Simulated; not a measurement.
# Ca32CF63: results and run times by method

The system is a supercell of composition Ca32CF63 with a charge of −3 per cell. A run at the HSE06 level (96 atoms, 1×1×1 shifted k mesh) took 31 s, on one NVIDIA GB200 GPU and 8 threads of an Arm Neoverse V2. Every run below took under a minute.

Cell: 96 atoms, edges of 10.843 Å, angles of 90°, 13.28 Å³ per atom. Single point with forces, populations and analysis of states, run with an electronic-structure code. Settings: plane waves to 420 eV with PAW; a 1×1×1 shifted k mesh; no spin polarisation; symmetry off. HSE06 took 31 s on one NVIDIA GB200 GPU and 8 threads of an Arm Neoverse V2. Result: gap 2.12 eV, largest force 0.104 eV/Å.

Starting cell: 96 atoms, edges of 10.843 Å, angles of 90°, 13.28 Å³ per atom. Its atoms' positions may differ from those above. Relaxation of the atoms, computed with an electronic-structure code. Further output: populations. Settings: plane waves to 420 eV with PAW; a 1×1×1 shifted k mesh; no spin polarisation; symmetry off. PBEsol took 5.7 s on one NVIDIA GB200 GPU and 8 threads of an Arm Neoverse V2. Result: gap 1.30 eV.

The HSE06 run was launched with `dft run in.yaml --threads 8 --pin off --max-ram 118750MiB --runs-dir r --events-out ev --progress --plain --backend cuda --devices 0, --max-vram 170GiB`.

Times are wall-clock times, each measured once on a shared host, where other jobs can slow it. Other jobs may have used the GPU too. The times of the program are those of a development build of December 2026. Gaps lie between the cell's highest filled and lowest empty level on the k mesh. The results hold for the settings shown, and need not be converged.
